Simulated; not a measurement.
What PBEsol and r²SCAN cost for Na2Li30F32

The system is a supercell of composition Na2Li30F32. A run at the r²SCAN level (64 atoms, 1×1×1 shifted k mesh) needed 16 s, on 7 threads of an Arm Neoverse V2. Every run below took under a minute.

Starting cell: 64 atoms, edges of 8.015 Å, angles of 90°, 8.05 Å³ per atom. Relaxation of the atoms, computed with an electronic-structure code. Further output: populations. Settings: plane waves to 420 eV with PAW; a 1×1×1 shifted k mesh; no spin polarisation; symmetry off. PBEsol took 14 s on 7 threads of an Arm Neoverse V2. Result: gap 9.46 eV.

Cell: 64 atoms, edges of 8.015 Å, angles of 90°, 8.05 Å³ per atom. Its atoms' positions may differ from those above. Single point with forces, populations and analysis of states, run with an electronic-structure code. Settings: plane waves to 500 eV with PAW; a 1×1×1 shifted k mesh; no spin polarisation; symmetry off. r²SCAN took 16 s on 7 threads of an Arm Neoverse V2. Result: gap 10.61 eV, largest force 0.021 eV/Å.

The r²SCAN run was launched with:
    dft run in.yaml --threads 7 --pin off --max-ram 13300MiB --runs-dir r --events-out ev --progress --plain

Each time is the wall time of a single run on a host shared with other jobs, which makes it rough. The program was a development build of December 2026, and later builds may differ in speed. Gaps lie between the cell's highest filled and lowest empty level on the k mesh. The 1×1×1 mesh is coarse, and a denser one would cost more. Results belong to these settings; their convergence is not shown here.
